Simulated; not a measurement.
COSb: results and run times by method

COSb (SMILES [C]1=[Sb][O]1) has 3 atoms, and is taken here as neutral and with spin multiplicity 2. A run at the r²SCAN-D4/def2-SVP level (54 basis functions) took 4.2 s, on 1 thread of an Intel Xeon at 2.5 GHz (Skylake/Cascade Lake). Every run below took under ten seconds.

Neighbour distances: Sb–O 2.39 Å, C–Sb 2.30 Å, C–O 1.18 Å. Single points, run with an electronic-structure code. Settings: unrestricted. Each run used 1 thread of an Intel Xeon at 2.5 GHz (Skylake/Cascade Lake).

Method     Basis                    Energy (hartree)  Wall time  Notes
r²SCAN-D4  def2-SVP (54 functions)  −353.42328        4.2 s      no search from other starts; core potential
HF         STO-3G (37 functions)    −6362.50222       8.4 s

No ratio is drawn from the two times, since the runs differ in settings. ⟨S²⟩ of the unrestricted determinant reaches 1.44, against 0.75 for a pure spin state.

The r²SCAN-D4/def2-SVP run was launched with:
    dft run input.yaml --threads 1 --pin off --max-ram 2610MiB --events-out events.jsonl --progress --plain --runs-dir runs

Times are wall-clock times, each measured once on a shared host, where other jobs can slow it. The times of the program are those of a development build of December 2026. Unless noted, its times include a search for a lower state from other starts. Results belong to these settings; their convergence is not shown here.
